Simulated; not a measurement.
NbH3O4 at 10 levels of theory: results, times and hardware

NbH3O4 has 8 atoms, and is taken here as neutral and with spin multiplicity 1. A run at the CCSD(T)/def2-TZVP level (182 basis functions) took 93 s, on 4 threads of an Arm Neoverse V2, building on an earlier run. Every run below took under five minutes.

Neighbour distances: Nb–O 1.71 to 2.45 Å, O–O 1.48 Å, Nb–H 1.79 Å, O–H 0.97 to 0.98 Å. Single points, computed with an electronic-structure code. Settings: def2-TZVP (182 functions); no search from other starts; core potential; started from an earlier run. Hardware for each run: 4 threads of an Arm Neoverse V2.

Method        Energy (hartree)  Correlation energy (hartree)  HOMO–LUMO gap (eV)  Dipole (D)  Wall time  Notes
BLYP-D4       −359.85425        –                             4.22                –           1.6 s
PBE-D4        −359.61785        –                             4.21                –           1.6 s
r²SCAN-D4     −359.77742        –                             4.72                3.71        3.5 s      also forces
HF            −357.71274        –                             13.91               –           0.95 s
CAM-B3LYP-D4  −359.74085        –                             9.29                –           2.4 s
PBE0-D4       −359.54395        –                             6.69                –           2.0 s
ωB97M-V       −359.69511        –                             11.22               –           7.0 s
PBE-QIDH      −359.41010        –                             –                   –           3.7 s      4 frozen orbitals
RPA@PBE       −359.64776        −2.03097                      –                   –           3.6 s      4 frozen orbitals
CCSD(T)       −359.13436        −1.42161                      –                   –           93 s       4 frozen orbitals

No ratio to PBE-D4 is drawn for the higher levels, because of different settings or a start from an earlier run.

The CCSD(T) run was launched with:
    dft run in.yaml --threads 4 --pin off --events-out ev --progress --plain --max-ram 3916MiB

Times are wall-clock times, each measured once on a host shared with other jobs, which makes it rough. The times of the program are those of a development build of December 2026. Results belong to these settings; their convergence is not shown here.
